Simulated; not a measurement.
# Timings for C2H10AlAs: PBE, CCSD(T) and more

C2H10AlAs has 14 atoms, and is taken here as neutral and with spin multiplicity 1. A run at the CCSD(T)/def2-TZVPP level (292 basis functions) finished in 3.1 min, on 8 threads of an Arm Neoverse V1. Every run below took under five minutes.

Neighbour distances include: Al–C 1.97 Å, C–C 1.53 Å, As–H 1.52 to 1.54 Å, Al–H 1.59 to 1.60 Å. No bond of normal length joins C2H7Al and AsH3, which come within 2.23 Å. The geometry need not be a minimum. Single points, run with an electronic-structure code. Each one ran with 8 threads of an Arm Neoverse V1.

| Method | Basis | Energy (hartree) | Correlation energy (hartree) | HOMO–LUMO gap (eV) | Wall time | Notes |
| --- | --- | --- | --- | --- | --- | --- |
| LDA | def2-TZVPP (292 functions) | −2555.37126 | – | – | 1.1 s |  |
| PBE-D4 | def2-TZVPP (292 functions) | −2559.93886 | – | – | 1.6 s |  |
| B97M-V | def2-TZVPP (292 functions) | −2560.07442 | – | – | 7.0 s |  |
| r²SCAN-D4 | def2-TZVPP (292 functions) | −2560.44470 | – | – | 3.3 s |  |
| HF | STO-3G (47 functions) | −2528.89609 | – | – | 0.15 s |  |
| B3LYP-D4 | def2-TZVPP (292 functions) | −2560.63141 | – | – | 2.2 s |  |
| PBE0-D4 | def2-TZVPP (292 functions) | −2560.04841 | – | 6.46 | 2.5 s |  |
| ωB97M-V | def2-TZVPP (292 functions) | −2560.31976 | – | – | 6.5 s |  |
| PBE-QIDH | def2-TZVPP (292 functions) | −2559.61992 | – | – | 4.5 s | 16 frozen orbitals |
| MP2 | def2-QZVPP (573 functions) | −2558.78385 | −1.05327 | – | 21 s | 16 frozen orbitals |
| RPA@PBE | def2-TZVPP (292 functions) | −2558.90662 | −1.29262 | – | 4.1 s | 16 frozen orbitals |
| CCSD(T) | def2-TZVPP (292 functions) | −2558.50236 | −0.82862 | – | 3.1 min | 16 frozen orbitals |

At the same numerical settings on the same kind of machine, PBE-QIDH/def2-TZVPP took about 2.8 times as long as PBE-D4/def2-TZVPP, RPA@PBE/def2-TZVPP about 2.6 times and CCSD(T)/def2-TZVPP about 120 times. No ratio to PBE-D4/def2-TZVPP is drawn for MP2/def2-QZVPP, since the runs differ in settings.

The CCSD(T)/def2-TZVPP run was launched with `dft run in.yaml --threads 8 --pin off --events-out ev --progress --plain --max-ram 19148MiB`.

Each time is the wall time of a single run on a host shared with other jobs, which makes it rough. The times of the program are those of a development build of December 2026. Unless noted, its times include a search for a lower state from other starts. Results belong to these settings; their convergence is not shown here.
